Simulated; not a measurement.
W32CSe64 at 3 levels of theory: results, times and hardware

The system is a supercell of composition W32CSe64 with a charge of +1 per cell. A run at the HSE06 level (97 atoms, 1×1×1 shifted k mesh) needed 5.3 min, on one NVIDIA H100 GPU and 4 threads of an AMD EPYC 7R13 (Zen 3), building on an earlier run. Every run below took under ten minutes.

Cell: 97 atoms, edges of 13.000, 13.000 and 12.826 Å, angles of 90°, 90° and 120°, 19.35 Å³ per atom. Single points with forces, run with an electronic-structure code. Settings: spin-polarised; total moment held. Each run used one NVIDIA H100 GPU and 4 threads of an AMD EPYC 7R13 (Zen 3).

Method  Basis                         k mesh         Gap (eV)  Largest force (eV/Å)  Net moment (μB)  Wall time  Notes
PBE     PAW (an earlier set), 420 eV  2×2×2 shifted  0.49      0.061                 1.00             76 s       started from an earlier run; also populations, field gradients and analysis of states
r²SCAN  PAW (an earlier set), 500 eV  1×1×1 shifted  0.85      0.468                 1.00             11 s
HSE06   PAW (an earlier set), 420 eV  1×1×1 shifted  –         0.656                 –                5.3 min    started from an earlier run; also populations, field gradients and analysis of states

No ratio to PBE is drawn for r²SCAN or HSE06, since the runs differ in settings. At one k point in this cell, the results of HSE06 may be off.

Each time is the wall time of a single run on a shared host, where other jobs can slow it. Other jobs may have used the GPU too. The program was a development build of December 2026, and later builds may differ in speed. With spin, its times can include a search for a lower state. Gaps lie between the cell's highest filled and lowest empty level on the k mesh. Results belong to these settings; their convergence is not shown here.
